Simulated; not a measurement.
# What PBE and r²SCAN cost for Hg4OF2

The system is a periodic cell of composition Hg4OF2. A run at the r²SCAN level (7 atoms, 8×8×4 k mesh) finished in 91 s, on 1 thread of an Arm Neoverse V1. Every run below took under five minutes.

Cell: 7 atoms, edges of 4.429, 4.429 and 9.087 Å, angles of 103.6°, 103.6° and 90.2°, 24.01 Å³ per atom. Single points with forces and stress, computed with an electronic-structure code. Settings: no spin polarisation. Each run used 1 thread of an Arm Neoverse V1.

| Method | Basis | k mesh | Gap (eV) | Pressure (GPa) | Largest force (eV/Å) | Wall time |
| --- | --- | --- | --- | --- | --- | --- |
| PBE | PAW, 420 eV | 6×6×4 | 0.34 | −0.1 | 0.056 | 27 s |
| r²SCAN | PAW, 500 eV | 8×8×4 | none | −2.5 | 0.166 | 91 s |

No ratio is drawn from the two times, since the runs differ in settings.

The r²SCAN run was launched with `dft run input.yaml --threads 1 --pin off --max-ram 2560MiB --backend cpu --events-out ev --progress --plain --runs-dir out`.

Times are wall-clock times, each measured once on a host shared with other jobs, which makes it rough. The program was a development build of December 2026, and later builds may differ in speed. Gaps are read on the k mesh, which can miss the band edges. Results belong to these settings; their convergence is not shown here.
